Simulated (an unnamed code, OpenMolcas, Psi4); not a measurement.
# CH5BF: results and run times by method

CH5BF (SMILES [BH3-]CF) has 8 atoms, and is taken here with a charge of −1 and with spin multiplicity 1. A run at the CCSD(T)/def2-SVPD level (103 basis functions) finished in the unnamed code, on 2 threads of an Arm Neoverse V2.

Neighbour distances: C–F 1.42 Å, B–C 1.65 Å, C–H 1.10 Å, B–H 1.22 to 1.23 Å. Single points, run with Psi4 1.11.

| Method | Basis | Energy (hartree) | Correlation energy (hartree) | HOMO–LUMO gap (eV) | Wall time | Hardware | Notes |
| --- | --- | --- | --- | --- | --- | --- | --- |
| r²SCAN | aug-cc-pVDZ (114 functions) | −165.74751 | – | 4.77 | 48 s | 1 thread, Intel Xeon 6975P-C (Granite Rapids) | also forces |
| HF | def2-SVP (67 functions) | −164.74665 | – | 15.55 | 2.5 s | 1 thread, Intel Xeon 6975P-C (Granite Rapids) | also forces |
| B3LYP | aug-cc-pVDZ (114 functions) | −165.84969 | – | 5.27 | 26 s | 1 thread, Intel Xeon 6975P-C (Granite Rapids) | also forces |
| PBE0 | aug-cc-pVDZ (114 functions) | −165.65186 | – | 5.59 | 26 s | 1 thread, Intel Xeon 6975P-C (Granite Rapids) | also forces |
| CCSD(T) | 6-311G* (69 functions) | −165.40761 | −0.49391 | – | 14 s | 1 thread, Intel Xeon Platinum 8259CL (Cascade Lake) | 3 frozen orbitals |

No ratio to r²SCAN/aug-cc-pVDZ is drawn for B3LYP/aug-cc-pVDZ, PBE0/aug-cc-pVDZ or CCSD(T)/6-311G*, since the runs differ in hardware or settings.

The geometry is the same as above. Single points with forces, computed with OpenMolcas 26.06. Each one ran with 1 thread of an Arm Neoverse V2.

| Method | Basis | Energy (hartree) | HOMO–LUMO gap (eV) |
| --- | --- | --- | --- |
| PBE | pcseg-1 (67 functions) | −165.57870 | 6.48 |
| HF | def2-SVP (67 functions) | −164.74665 | 15.55 |
| PBE0 | def2-SVP (67 functions) | −165.49546 | 9.21 |

Another geometry was used too. Neighbour distances: C–F 1.45 Å, B–C 1.62 Å, C–H 1.11 Å, B–H 1.24 to 1.25 Å. Single points, run with the unnamed code. Each run used 2 threads of an Arm Neoverse V2.

| Method | Basis | Energy (hartree) | Correlation energy (hartree) | HOMO–LUMO gap (eV) | Notes |
| --- | --- | --- | --- | --- | --- |
| PBE0 | def2-TZVPD (159 functions) | −165.70222 | – | 6.20 | also forces |
| MP2 | def2-TZVPPD (199 functions) | −165.52941 | −0.58041 | – | 3 frozen orbitals |
| CCSD(T) | def2-SVPD (103 functions) | −165.28883 | −0.52731 | – | 3 frozen orbitals |

No ratio to PBE0/def2-TZVPD is drawn for MP2/def2-TZVPPD or CCSD(T)/def2-SVPD, since the runs differ in settings.

The CCSD(T)/def2-SVPD run was launched with `dft run input.yaml --threads 2 --pin off --max-ram 4350MiB --events-out events.jsonl --progress --plain --runs-dir runs`.

Times are wall-clock times, each measured once on a host shared with other jobs, which makes it rough. Results belong to these settings; their convergence is not shown here.
